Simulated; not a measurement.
What PBE and CCSD(T) cost for B6SiH12

B6SiH12 has 19 atoms, and is taken here as neutral and with spin multiplicity 1. A run at the CCSD(T)/def2-SVP level (162 basis functions) finished in 20 s, on 4 threads of an Intel Xeon Platinum 8488C (Sapphire Rapids), building on an earlier run. Every run below took under a minute.

Neighbour distances: B–Si 2.02 Å, B–B 1.66 to 1.81 Å, Si–H 1.50 to 1.51 Å, B–H 1.21 to 1.39 Å. Single points, computed with an electronic-structure code. Settings: no search from other starts; started from an earlier run. Each run used 4 threads of an Intel Xeon Platinum 8488C (Sapphire Rapids).

Method      Basis                      Energy (hartree)  Correlation energy (hartree)  HOMO–LUMO gap (eV)  Dipole (D)  Wall time  Notes
PBE-D4      def2-TZVP (295 functions)  −445.45027        –                             4.08                2.54        3.4 s      also forces
r²SCAN-D4   def2-TZVP (295 functions)  −445.72703        –                             4.46                –           4.2 s
HSE06-D4    def2-TZVP (295 functions)  −445.50802        –                             5.22                –           5.0 s
PBE0-D4     def2-TZVP (295 functions)  −445.52923        –                             5.98                –           4.5 s
r²SCAN0-D4  def2-TZVP (295 functions)  −445.72117        –                             6.20                –           5.5 s
MP2         def2-TZVP (295 functions)  −444.82032        −0.83093                      –                   –           4.8 s      11 frozen orbitals
CCSD(T)     def2-SVP (162 functions)   −444.57421        −0.83911                      –                   –           20 s       11 frozen orbitals

No ratio to PBE-D4/def2-TZVP is drawn for the higher levels, since the runs differ in settings.

The CCSD(T)/def2-SVP run was launched with:
    dft run in.yaml --threads 4 --pin off --events-out ev --progress --plain --max-ram 4787MiB

Times are wall-clock times, each measured once on a shared host, where other jobs can slow it. The program was a development build of December 2026, and later builds may differ in speed. The results hold for the settings shown, and need not be converged.
